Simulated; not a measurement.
# B3N4H6Cl: results and run times by method

B3N4H6Cl (SMILES NN1BNBNB1Cl) has 14 atoms, and is taken here as neutral and with spin multiplicity 1. A run at the CCSD(T)/def2-SVP level (146 basis functions) needed 3.3 min, on 2 threads of an AMD EPYC (Zen 3). Every run below took under five minutes.

Neighbour distances include: B–Cl 1.79 Å, N–N 1.43 Å, B–N 1.42 to 1.44 Å, N–H 1.01 to 1.02 Å. Single points, run with an electronic-structure code. Each run used 2 threads of an AMD EPYC (Zen 3).

| Method | Basis | Energy (hartree) | Correlation energy (hartree) | Wall time | Notes |
| --- | --- | --- | --- | --- | --- |
| MP2 | def2-TZVPP (343 functions) | −756.53481 | −1.29590 | 64 s | 12 frozen orbitals |
| CCSD(T) | def2-SVP (146 functions) | −755.87845 | −1.12602 | 3.3 min | 12 frozen orbitals |

No ratio is drawn from the two times, since the runs differ in settings.

Another geometry was used too. Neighbour distances include: B–Cl 1.76 Å, N–N 1.43 Å, B–N 1.41 to 1.42 Å, N–H 1.01 to 1.02 Å. Single point, computed with an electronic-structure code. Settings: def2-SVP (146 functions); no search from other starts. r²SCAN-D4 took 9.0 s on 2 threads of an AMD EPYC (Zen 3). Result: energy −757.06783 hartree, HOMO–LUMO gap 4.82 eV.

The CCSD(T)/def2-SVP run was launched with `dft run input.yaml --threads 2 --pin off --max-ram 5220MiB --events-out events.jsonl --progress --plain --runs-dir runs`.

Times are wall-clock times, each measured once on a host shared with other jobs, which makes it rough. The times of the program are those of a development build of December 2026. Unless noted, its times include a search for a lower state from other starts. Results belong to these settings; their convergence is not shown here.
